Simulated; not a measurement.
# The cost of calculations on AlB2NH3

AlB2NH3 (SMILES B=[N][Al][BH2]) has 7 atoms, and is taken here as neutral and with spin multiplicity 2. A run at the CCSD(T)/def2-SVP level (75 basis functions) took 8.1 s, on 1 thread of an Arm Neoverse V1. Every run below took under ten seconds.

Neighbour distances: Al–N 1.78 Å, Al–B 2.02 Å, B–N 1.27 Å, B–H 1.18 to 1.21 Å. Single points, run with an electronic-structure code. Settings: unrestricted. Each run used 1 thread of an Arm Neoverse V1.

| Method | Basis | Energy (hartree) | Correlation energy (hartree) | Wall time | Notes |
| --- | --- | --- | --- | --- | --- |
| MP2 | def2-TZVPP (177 functions) | −347.95484 | −0.44723 | 8.1 s | 8 frozen orbitals |
| CCSD(T) | def2-SVP (75 functions) | −347.72252 | −0.41907 | 8.1 s | 8 frozen orbitals |

No ratio is drawn from the two times, since the runs differ in settings.

Another geometry was used too. Neighbour distances: Al–N 1.80 Å, Al–B 1.96 Å, B–N 1.27 Å, B–H 1.14 to 1.18 Å. Single point, run with an electronic-structure code. Settings: def2-SVP (75 functions); unrestricted; no search from other starts. r²SCAN-D4 took 3.9 s on 1 thread of an Arm Neoverse V1. Result: energy −348.39797 hartree.

The CCSD(T)/def2-SVP run was launched with `dft run input.yaml --threads 1 --pin off --max-ram 2610MiB --events-out events.jsonl --progress --plain --runs-dir runs`.

Each time is the wall time of a single run on a shared host, where other jobs can slow it. The times of the program are those of a development build of December 2026. Unless noted, its times include a search for a lower state from other starts. Results belong to these settings; their convergence is not shown here.
